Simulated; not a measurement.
# The cost of calculations on C64H62

C64H62 has 126 atoms, and is taken here with a charge of +1 and with spin multiplicity 2. A run at the PBE0-D4/def2-SVP level (1206 basis functions) finished in 31 s, on one NVIDIA H100 GPU and 11 threads of an AMD EPYC 7R13 (Zen 3). Every run below took under a minute.

Neighbour distances: C–C 1.53 to 1.59 Å, C–H 1.10 to 1.11 Å. Single points, run with an electronic-structure code. Settings: def2-SVP (1206 functions); unrestricted; no search from other starts; density fitting. Each run used one NVIDIA H100 GPU and 11 threads of an AMD EPYC 7R13 (Zen 3).

| Method | Energy (hartree) | Wall time | Notes |
| --- | --- | --- | --- |
| BLYP-D4 | −2473.48292 | 16 s | started from an earlier run |
| PBE-D4 | −2471.47450 | 16 s | started from an earlier run |
| PBE0-D4 | −2471.86164 | 31 s |  |

No ratio to PBE-D4 is drawn for PBE0-D4, since the runs differ in settings.

The PBE0-D4 run was launched with `dft run in.yaml --threads 11 --pin off --events-out ev --progress --plain --max-ram 110592MiB --backend cuda --devices 0, --max-vram 75GiB`.

Each time is the wall time of a single run on a host shared with other jobs, which makes it rough. The program was a development build of December 2026, and later builds may differ in speed. Results belong to these settings; their convergence is not shown here.
